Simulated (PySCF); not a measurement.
The cost of calculations on C8H9F

C8H9F (SMILES CCC12C3C4C(C31)C42F) has 18 atoms, and is taken here as neutral and with spin multiplicity 1. A TDDFT calculation at the PBE0/def2-SVPD level (255 basis functions) needed 47 s in PySCF, on 1 thread of an Intel Xeon at 2.6 GHz. Every run below took under a minute.

Neighbour distances: C–F 1.35 Å, C–C 1.49 to 1.55 Å, C–H 1.07 to 1.09 Å. TDDFT calculations with polarisability, run with PySCF 2.14.0 (with in-house routines). Settings: def2-SVPD (255 functions); density fitting. Each run used 1 thread of an Intel Xeon at 2.6 GHz.

Method    Lowest singlet excitation (eV)  HOMO–LUMO gap (eV)  Wall time  Notes
PBE0      6.38                            7.42                47 s       6 singlets and 2 triplets
mPW1PW91  6.24                            7.36                42 s       3 singlets and 2 triplets; continuum solvent, methanol

No ratio is drawn from the two times, since the runs differ in settings.

Times are wall-clock times, each measured once on a host shared with other jobs, which makes it rough. The results hold for the settings shown, and need not be converged.
